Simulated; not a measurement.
# The cost of calculations on Sr3S4

Sr3S4 has 7 atoms, and is taken here with a charge of +1 and with spin multiplicity 2. A run at the CCSD(T)/def2-SVP level (141 basis functions) needed 1.8 min, on 4 threads of an Intel Xeon Platinum 8488C (Sapphire Rapids), building on an earlier run.

Neighbour distances: Sr–Sr 3.55 to 4.04 Å, Sr–S 2.68 to 2.98 Å, S–S 2.19 Å. Single points, computed with an electronic-structure code. Settings: unrestricted; no search from other starts; core potential. Each run used 4 threads of an Intel Xeon Platinum 8488C (Sapphire Rapids).
- PBE-D4 (def2-TZVP, 247 functions; started from an earlier run): 9.0 s; energy −1684.43293 hartree
- B97M-V (def2-SVPD, 186 functions; also forces): 35 s; energy −1684.19888 hartree
- PBE0-D4 (def2-TZVP, 247 functions): 73 s; energy −1684.53482 hartree
- CCSD(T) (def2-SVP, 141 functions; 20 frozen orbitals; started from an earlier run): 1.8 min; energy −1681.66161 hartree, correlation energy −0.80029 hartree

No ratio to PBE-D4/def2-TZVP is drawn for B97M-V/def2-SVPD, PBE0-D4/def2-TZVP or CCSD(T)/def2-SVP, since the runs differ in settings.

The CCSD(T)/def2-SVP run was launched with `dft run in.yaml --threads 4 --pin off --events-out ev --progress --plain --max-ram 4787MiB`.

Each time is the wall time of a single run on a host shared with other jobs, which makes it rough. The program was a development build of December 2026, and later builds may differ in speed. The results hold for the settings shown, and need not be converged.
